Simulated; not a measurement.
# CH8InN: results and run times by method

CH8InN has 11 atoms, and is taken here with a charge of −1 and with spin multiplicity 2. A run at the BCCD(T)/def2-mTZVPP level (119 basis functions) finished in 2.4 min, on 4 threads of an Intel Xeon at 2.5 GHz. Every run below took under five minutes.

Neighbour distances include: In–N 2.39 Å, C–N 1.46 Å, In–H 1.74 Å, N–H 1.02 Å. Single points, computed with an electronic-structure code. Settings: def2-mTZVPP (119 functions); unrestricted; core potential. Each one ran with 4 threads of an Intel Xeon at 2.5 GHz.
- r²SCAN0-D4: 11 s; energy −287.73994 hartree
- BCCD(T) (6 frozen orbitals; no search from other starts): 2.4 min; energy −286.69921 hartree, correlation energy −0.57725 hartree

No ratio is drawn from the two times, since the runs differ in settings.

The BCCD(T) run was launched with `dft run in.yaml --threads 4 --pin off --events-out ev --progress --plain --max-ram 3916MiB`.

Each time is the wall time of a single run on a host shared with other jobs, which makes it rough. The times of the program are those of a development build of December 2026. Unless noted, its times include a search for a lower state from other starts. Results belong to these settings; their convergence is not shown here.
